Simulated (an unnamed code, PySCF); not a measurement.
Timings for C3H4ClFO: r²SCAN and more

C3H4ClFO (SMILES COC(F)=CCl) has 10 atoms, and is taken here as neutral and with spin multiplicity 1.

Neighbour distances include: C–Cl 1.72 Å, C–F 1.34 Å, C–O 1.34 to 1.42 Å, C–C 1.33 Å. Single points, computed with the unnamed code. Hardware for each run: 2 threads of an AMD EPYC 7R43 (Zen 3).

Method     Basis                     Energy (hartree)  Wall time  Notes
r²SCAN-D4  def2-SVP (108 functions)  −751.40240        1.9 s      no search from other starts
HF         STO-3G (38 functions)     −740.95541        0.28 s

No ratio is drawn from the two times, since the runs differ in settings.

Another geometry was used too. Neighbour distances include: C–Cl 1.72 Å, C–F 1.33 Å, C–O 1.33 to 1.42 Å, C–C 1.34 Å. NMR calculation, computed with PySCF 2.14.0 (with in-house routines). Settings: pcSseg-1 (129 functions); density fitting; continuum solvent, chloroform; PBE0. Result: mean C shielding 79.8 ppm, mean H shielding 27.14 ppm, HOMO–LUMO gap 7.30 eV.

The r²SCAN-D4/def2-SVP run was launched with:
    dft run input.yaml --threads 2 --pin off --max-ram 4350MiB --events-out events.jsonl --progress --plain --runs-dir runs

Each time is the wall time of a single run on a host shared with other jobs, which makes it rough. The times of the unnamed code are those of a development build of December 2026. Unless noted, its times include a search for a lower state from other starts. The results hold for the settings shown, and need not be converged.
